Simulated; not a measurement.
# GaN2: results and run times by method

GaN2 has 3 atoms, and is taken here with a charge of −1 and with spin multiplicity 3, which need not be its ground state. A run at the CCSD(T)/def2-TZVPPD level (128 basis functions) needed 7.0 s, on 4 threads of an Arm Neoverse V2, building on an earlier run. Every run below took under a minute.

Neighbour distances: N–N 1.12 Å. No bond of normal length joins Ga and N2, which come within 2.87 Å. Single points, computed with an electronic-structure code. Settings: unrestricted; no search from other starts. Each run used 4 threads of an Arm Neoverse V2.

| Method | Basis | Energy (hartree) | Correlation energy (hartree) | Wall time | Notes |
| --- | --- | --- | --- | --- | --- |
| LDA | def2-TZVPD (128 functions) | −2030.48342 | – | 0.60 s | started from an earlier run |
| PBE-D4 | def2-TZVPD (128 functions) | −2033.98572 | – | 1.2 s | started from an earlier run |
| r²SCAN-D4 | def2-TZVPD (128 functions) | −2034.31931 | – | 2.5 s | started from an earlier run |
| HF | STO-3G (28 functions) | −2008.34374 | – | 0.20 s |  |
| BHLYP-D4 | def2-TZVPD (128 functions) | −2034.29460 | – | 1.6 s | started from an earlier run |
| ωB97M-V | def2-TZVPD (128 functions) | −2034.25429 | – | 12 s | started from an earlier run |
| ωB97X-V | def2-TZVPD (128 functions) | −2034.15829 | – | 9.0 s | started from an earlier run |
| MP2 | def2-TZVPD (128 functions) | −2032.76197 | −0.58201 | 1.0 s | 11 frozen orbitals; started from an earlier run |
| RPA@PBE | def2-TZVPD (128 functions) | −2033.02936 | −0.89917 | 1.6 s | 11 frozen orbitals; started from an earlier run |
| CCSD(T) | def2-TZVPPD (128 functions) | −2032.79005 | −0.61008 | 7.0 s | 11 frozen orbitals; started from an earlier run |

No ratio to PBE-D4/def2-TZVPD is drawn for the higher levels, because of different settings or a start from an earlier run. The highest filled level lies above zero in at least one run, where the extra charge is then held only by the finite basis. ⟨S²⟩ of the unrestricted determinant reaches 3.14, against 2.00 for a pure spin state.

The CCSD(T)/def2-TZVPPD run was launched with `dft run in.yaml --threads 4 --pin off --events-out ev --progress --plain --max-ram 3916MiB`.

Times are wall-clock times, each measured once on a shared host, where other jobs can slow it. The program was a development build of December 2026, and later builds may differ in speed. Results belong to these settings; their convergence is not shown here.
